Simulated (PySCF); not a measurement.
# How long does PBE0 take for B2H2Cl4?

B2H2Cl4 has 8 atoms, and is taken here as neutral and with spin multiplicity 1. An NMR calculation at the PBE0/pcSseg-1 level (140 basis functions) needed 13 s in PySCF, on 1 thread of an Arm Neoverse V2. Every run below took under a minute.

Neighbour distances: B–Cl 1.76 Å, B–B 1.81 Å, B–H 1.34 to 1.35 Å. NMR calculations, run with PySCF 2.14.0 (with in-house routines). Settings: pcSseg-1 (140 functions); density fitting. Each run used 1 thread of an Arm Neoverse V2.

| Method | Mean H shielding (ppm) | HOMO–LUMO gap (eV) | Wall time | Notes |
| --- | --- | --- | --- | --- |
| KT2 | 24.98 | 5.50 | 11 s |  |
| PBE0 | 25.75 | 7.62 | 13 s | also field gradients and fields on a grid |

No ratio is drawn from the two times, since the runs differ in settings.

Each time is the wall time of a single run on a host shared with other jobs, which makes it rough. The results hold for the settings shown, and need not be converged.
